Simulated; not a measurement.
How long does CCSD(T) take for Si2NH8Cl?

Si2NH8Cl has 12 atoms, and is taken here as neutral and with spin multiplicity 1. A run at the CCSD(T)/def2-TZVPP level (269 basis functions) needed 2.9 min, on 4 threads of an Intel Xeon at 2.5 GHz.

Neighbour distances: Si–Si 2.56 Å, Si–N 1.68 Å, Si–H 1.47 to 1.76 Å, N–H 1.01 Å. No bond of normal length joins Si2NH8 and Cl, which come within 1.73 Å. The geometry comes from a search for a transition state. Single points, run with an electronic-structure code. Each one ran with 4 threads of an Intel Xeon at 2.5 GHz.

Method     Basis                       Energy (hartree)  Correlation energy (hartree)  HOMO–LUMO gap (eV)  Wall time  Notes
LDA        def2-TZVPP (269 functions)  −1094.46614       –                             –                   2.7 s
PBE-D4     def2-TZVPP (269 functions)  −1098.22665       –                             –                   3.9 s
B97M-V     def2-TZVPP (269 functions)  −1098.50481       –                             –                   12 s
r²SCAN-D4  def2-TZVPP (269 functions)  −1098.67002       –                             –                   6.0 s
HF         STO-3G (40 functions)       −1084.05004       –                             –                   0.41 s
B3LYP-D4   def2-TZVPP (269 functions)  −1098.86363       –                             –                   7.0 s
PBE0-D4    def2-TZVPP (269 functions)  −1098.32457       –                             6.41                6.5 s
ωB97M-V    def2-TZVPP (269 functions)  −1098.66688       –                             –                   14 s
PBE-QIDH   def2-TZVPP (269 functions)  −1098.05275       –                             –                   12 s       16 frozen orbitals
MP2        def2-QZVPP (507 functions)  −1097.28008       −0.76284                      –                   54 s       16 frozen orbitals
RPA@PBE    def2-TZVPP (269 functions)  −1097.66672       −1.24860                      –                   11 s       16 frozen orbitals
CCSD(T)    def2-TZVPP (269 functions)  −1097.28182       −0.79914                      –                   2.9 min    16 frozen orbitals

With matching settings and hardware, PBE-QIDH/def2-TZVPP took about 3.0 times as long as PBE-D4/def2-TZVPP, RPA@PBE/def2-TZVPP about 2.7 times and CCSD(T)/def2-TZVPP about 45 times. No ratio to PBE-D4/def2-TZVPP is drawn for MP2/def2-QZVPP, since the runs differ in settings.

The CCSD(T)/def2-TZVPP run was launched with:
    dft run in.yaml --threads 4 --pin off --events-out ev --progress --plain --max-ram 9574MiB

Each time is the wall time of a single run on a shared host, where other jobs can slow it. The times of the program are those of a development build of December 2026. Unless noted, its times include a search for a lower state from other starts. The results hold for the settings shown, and need not be converged.
